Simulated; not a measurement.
# The cost of calculations on C6H7Br

C6H7Br (SMILES BrCC1=CC=CC1) has 14 atoms, and is taken here as neutral and with spin multiplicity 1. A run at the CCSD(T)/def2-SVP level (151 basis functions) needed 37 s, on 4 threads of an Arm Neoverse V2. Every run below took under a minute.

Neighbour distances: C–Br 2.01 Å, C–C 1.36 to 1.50 Å, C–H 1.09 to 1.11 Å. Single points, computed with an electronic-structure code. Each one ran with 4 threads of an Arm Neoverse V2.
- MP2 (def2-TZVPP, 332 functions; 15 frozen orbitals): 9.6 s; energy −2804.99590 hartree, correlation energy −1.24818 hartree
- CCSD(T) (def2-SVP, 151 functions; 15 frozen orbitals): 37 s; energy −2804.30237 hartree, correlation energy −1.12269 hartree

No cost ratio is given, since the runs differ in settings.

Another geometry was used too. Neighbour distances: C–Br 1.99 Å, C–C 1.34 to 1.50 Å, C–H 1.07 to 1.09 Å. Single point, computed with an electronic-structure code. Settings: def2-SVP (151 functions); no search from other starts. r²SCAN-D4 took 1.8 s on 4 threads of an Arm Neoverse V2. Result: energy −2806.34641 hartree.

The CCSD(T)/def2-SVP run was launched with `dft run input.yaml --threads 4 --pin off --max-ram 7830MiB --events-out events.jsonl --progress --plain --runs-dir runs`.

Times are wall-clock times, each measured once on a shared host, where other jobs can slow it. The program was a development build of December 2026, and later builds may differ in speed. Unless noted, its times include a search for a lower state from other starts. Results belong to these settings; their convergence is not shown here.
